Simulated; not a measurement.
# The cost of calculations on Sn5H2

Sn5H2 has 7 atoms, and is taken here as neutral and with spin multiplicity 1. A run at the CCSD(T)/def2-SVP level (140 basis functions) finished in 75 s, on 4 threads of an Arm Neoverse V1, building on an earlier run.

Neighbour distances: Sn–Sn 2.85 to 3.16 Å, Sn–H 1.73 to 2.00 Å. Single points, computed with an electronic-structure code. Settings: no search from other starts; core potential; started from an earlier run. Each one ran with 4 threads of an Arm Neoverse V1.

| Method | Basis | Energy (hartree) | Correlation energy (hartree) | HOMO–LUMO gap (eV) | Dipole (D) | Wall time | Notes |
| --- | --- | --- | --- | --- | --- | --- | --- |
| LDA | def2-TZVP (262 functions) | −1071.20721 | – | 1.91 | – | 2.8 s |  |
| PBE-D4 | def2-TZVP (262 functions) | −1072.87287 | – | 1.93 | 0.48 | 6.0 s | also forces |
| r²SCAN-D4 | def2-TZVP (262 functions) | −1073.25767 | – | 2.15 | – | 12 s |  |
| HSE06-D4 | def2-TZVP (262 functions) | −1072.89142 | – | 2.48 | – | 12 s |  |
| PBE0-D4 | def2-TZVP (262 functions) | −1072.89705 | – | 3.17 | – | 13 s |  |
| r²SCAN0-D4 | def2-TZVP (262 functions) | −1073.11082 | – | 3.30 | – | 18 s |  |
| MP2 | def2-TZVP (262 functions) | −1069.63058 | −1.63376 | – | – | 14 s | 20 frozen orbitals |
| CCSD(T) | def2-SVP (140 functions) | −1068.56440 | −0.60005 | – | – | 75 s | 20 frozen orbitals |

No ratio to PBE-D4/def2-TZVP is drawn for the higher levels, since the runs differ in settings.

The CCSD(T)/def2-SVP run was launched with `dft run in.yaml --threads 4 --pin off --events-out ev --progress --plain --max-ram 4787MiB`.

Times are wall-clock times, each measured once on a shared host, where other jobs can slow it. The program was a development build of December 2026, and later builds may differ in speed. Results belong to these settings; their convergence is not shown here.
